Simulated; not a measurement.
# Al2H2 at 4 levels of theory: results, times and hardware

Al2H2 has 4 atoms, and is taken here with a charge of −1 and with spin multiplicity 2. A run at the CCSD(T)/def2-TZVPD level (104 basis functions) took 1.9 s, on 4 threads of an Arm Neoverse V1, building on an earlier run. Every run below took under ten seconds.

Neighbour distances: Al–Al 2.47 Å, Al–H 1.84 Å. Single points, run with an electronic-structure code. Settings: def2-TZVPD (104 functions); unrestricted. Hardware for each run: 4 threads of an Arm Neoverse V1.
- PBE-D4 (no search from other starts; started from an earlier run): 0.95 s; energy −485.79124 hartree
- r²SCAN-D4 (no search from other starts; started from an earlier run): 2.3 s; energy −486.00388 hartree
- PBE0-D4: 1.1 s; energy −485.83322 hartree
- CCSD(T) (10 frozen orbitals; no search from other starts; started from an earlier run): 1.9 s; energy −485.17063 hartree, correlation energy −0.19735 hartree

No ratio to PBE-D4 is drawn for r²SCAN-D4, PBE0-D4 or CCSD(T), because of different settings or a start from an earlier run. The highest filled level lies above zero in at least one run, where the extra charge is then held only by the finite basis.

The CCSD(T) run was launched with `dft run in.yaml --threads 4 --pin off --events-out ev --progress --plain --max-ram 3916MiB`.

Each time is the wall time of a single run on a host shared with other jobs, which makes it rough. The program was a development build of December 2026, and later builds may differ in speed. Unless noted, its times include a search for a lower state from other starts. Results belong to these settings; their convergence is not shown here.
